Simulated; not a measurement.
Timings for BAs: PBE, CCSD(T) and more

BAs has 2 atoms, and is taken here as neutral and with spin multiplicity 5, which need not be its ground state. A run at the CCSD(T)/def2-QZVPP level (146 basis functions) needed 38 s, on 1 thread of an Arm Neoverse V2.

Neighbour distances: B–As 1.84 Å. Single points, run with an electronic-structure code. Settings: def2-QZVPP (146 functions). Each run used 1 thread of an Arm Neoverse V2.

Method   Energy (hartree)  Correlation energy (hartree)  Wall time  Notes
BLYP     −2260.57676       –                             4.5 s      unrestricted
PBE      −2260.16182       –                             5.5 s      unrestricted
B97M-V   −2260.12993       –                             17 s       unrestricted
r²SCAN   −2260.51620       –                             11 s       unrestricted
HF       −2258.76871       –                             3.5 s      unrestricted
B3LYP    −2260.57859       –                             6.5 s      unrestricted
PBE0     −2260.23205       –                             3.9 s      unrestricted
ωB97M-V  −2260.39716       –                             14 s       unrestricted
B2PLYP   −2260.09703       –                             7.5 s      15 frozen orbitals; unrestricted
CCSD(T)  −2258.93743       −0.17398                      38 s       15 frozen orbitals; restricted open-shell

No ratio to PBE is drawn for the higher levels, because of different settings or searches for a lower state.

The CCSD(T) run was launched with:
    dft run in.yaml --threads 1 --pin off --events-out ev --progress --plain --max-ram 2393MiB

Each time is the wall time of a single run on a host shared with other jobs, which makes it rough. The times of the program are those of a development build of December 2026. Unless noted, its times include a search for a lower state from other starts. Results belong to these settings; their convergence is not shown here.
